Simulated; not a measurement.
# Timings for GaSi7O15: PBE, HSE06 and more

The system is a supercell of composition GaSi7O15 with a charge of −1 per cell. A run at the HSE06 level (23 atoms, 1×1×1 shifted k mesh) needed 34 s, on 8 threads of an Intel Xeon at 2.5 GHz (Skylake/Cascade Lake), building on an earlier run.

Cell: 23 atoms, edges of 8.726, 8.726 and 7.186 Å, angles of 65.7°, 65.7° and 48.6°, 15.93 Å³ per atom. Single points with forces, run with an electronic-structure code. Settings: a 1×1×1 shifted k mesh; no spin polarisation. Hardware for each run: 8 threads of an Intel Xeon at 2.5 GHz (Skylake/Cascade Lake).

| Method | Basis | Gap (eV) | Largest force (eV/Å) | Wall time | Notes |
| --- | --- | --- | --- | --- | --- |
| LDA | PAW (an earlier set), 420 eV | 4.94 | 0.455 | 7.7 s |  |
| PBE | PAW (an earlier set), 550 eV | 5.16 | 0.020 | 6.7 s |  |
| r²SCAN | PAW (an earlier set), 500 eV | 5.63 | 0.370 | 9.6 s |  |
| HSE06 | PAW (an earlier set), 420 eV | 6.54 | 0.468 | 34 s | started from an earlier run; also populations and analysis of states |

No ratio to PBE is drawn for r²SCAN or HSE06, since the runs differ in settings. From LDA to HSE06 the gap goes from 4.94 to 6.54 eV.

The HSE06 run was launched with `dft run input.yaml --threads 8 --pin off --max-ram 19783MiB --backend cpu --events-out ev --progress --plain --runs-dir out`.

Each time is the wall time of a single run on a shared host, where other jobs can slow it. The times of the program are those of a development build of December 2026. Gaps lie between the cell's highest filled and lowest empty level on the k mesh. The 1×1×1 mesh is coarse, and a denser one would cost more. Results belong to these settings; their convergence is not shown here.
